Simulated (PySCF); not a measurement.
# How long does ωB97X take for C4H7O2?

C4H7O2 (SMILES CC([O-])CC=O) has 13 atoms, and is taken here with a charge of −1 and with spin multiplicity 1. A run at the ωB97X-D3(BJ)/ma-def2-TZVP level (252 basis functions) finished in 13 s in PySCF, on 1 thread of an Intel Xeon Platinum 8559C (Emerald Rapids).

Neighbour distances: C–O 1.22 to 1.30 Å, C–C 1.46 to 1.65 Å, C–H 1.10 to 1.14 Å. Single points, computed with PySCF 2.14.0 (with in-house routines). Settings: ma-def2-TZVP (252 functions); density fitting. Each one ran with 1 thread of an Intel Xeon Platinum 8559C (Emerald Rapids).

| Method | Energy (hartree) | HOMO–LUMO gap (eV) | Wall time |
| --- | --- | --- | --- |
| M06-L | −307.15632 | 2.29 | 47 s |
| ωB97X-D3(BJ) | −307.30974 | 7.07 | 13 s |

No ratio is drawn from the two times, since the runs differ in settings. The highest filled level lies above zero in at least one run, where the extra charge is then held only by the finite basis.

Times are wall-clock times, each measured once on a host shared with other jobs, which makes it rough. The results hold for the settings shown, and need not be converged.
